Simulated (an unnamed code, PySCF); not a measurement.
# What RPA@PBE0 cost for C3H12AsB

C3H12AsB (SMILES [BH3-][AsH2+]C(C)C) has 17 atoms, and is taken here as neutral and with spin multiplicity 1. A run at the RPA@PBE0/aug-cc-pVTZ level (519 basis functions) finished in 39 s in the unnamed code, on 4 threads of an Arm Neoverse V2.

Neighbour distances include: C–As 1.98 Å, B–As 2.05 Å, C–C 1.52 Å, As–H 1.49 Å. Single point, computed with the unnamed code. Settings: aug-cc-pVTZ (519 functions). RPA@PBE0 (13 frozen orbitals) took 39 s on 4 threads of an Arm Neoverse V2. Result: energy −2380.95021 hartree, correlation energy −1.45423 hartree.

Neighbour distances include: C–As 1.98 Å, B–As 2.05 Å, C–C 1.52 Å, As–H 1.49 Å. TDDFT calculation with polarisability and fields on a grid, run with PySCF 2.14.0 (with in-house routines). Settings: def2-SVPD (214 functions); density fitting; PBE0 (6 singlets and 2 triplets). Result: lowest singlet excitation 7.18 eV, HOMO–LUMO gap 8.26 eV.

The RPA@PBE0/aug-cc-pVTZ run was launched with `dft run input.yaml --threads 4 --pin off --max-ram 10800MiB --backend cpu --events-out ev --progress --plain --runs-dir out`.

Times are wall-clock times, each measured once on a shared host, where other jobs can slow it. The unnamed code was a development build of December 2026, and later builds may differ in speed. Unless noted, its times include a search for a lower state from other starts. The results hold for the settings shown, and need not be converged.
